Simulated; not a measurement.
Timings for C5H6FNO: r²SCAN, CCSD(T) and more

C5H6FNO (SMILES COc1cc(F)c[nH]1) has 14 atoms, and is taken here as neutral and with spin multiplicity 1. A run at the CCSD(T)/def2-SVP level (142 basis functions) finished in 2.2 min, on 2 threads of an Intel Xeon at 2.5 GHz (Skylake/Cascade Lake). Every run below took under five minutes.

Neighbour distances include: C–F 1.33 Å, C–O 1.34 to 1.40 Å, C–N 1.36 to 1.38 Å, C–C 1.37 to 1.42 Å. Single points, computed with an electronic-structure code. Each one ran with 2 threads of an Intel Xeon at 2.5 GHz (Skylake/Cascade Lake).

Method   Basis                       Energy (hartree)  Correlation energy (hartree)  Wall time  Notes
MP2      def2-TZVPP (332 functions)  −423.19049        −1.48262                      57 s       8 frozen orbitals
CCSD(T)  def2-SVP (142 functions)    −422.48860        −1.27004                      2.2 min    8 frozen orbitals

No cost ratio is given, since the runs differ in settings.

Another geometry was used too. Neighbour distances include: C–F 1.34 Å, C–O 1.36 to 1.41 Å, C–N 1.36 to 1.37 Å, C–C 1.36 to 1.41 Å. Single point, run with an electronic-structure code. Settings: def2-SVP (142 functions); no search from other starts. r²SCAN-D4 took 7.2 s on 2 threads of an Intel Xeon at 2.5 GHz (Skylake/Cascade Lake). Result: energy −423.38713 hartree, HOMO–LUMO gap 5.40 eV.

The CCSD(T)/def2-SVP run was launched with:
    dft run input.yaml --threads 2 --pin off --max-ram 5220MiB --events-out events.jsonl --progress --plain --runs-dir runs

Each time is the wall time of a single run on a host shared with other jobs, which makes it rough. The times of the program are those of a development build of December 2026. Unless noted, its times include a search for a lower state from other starts. The results hold for the settings shown, and need not be converged.
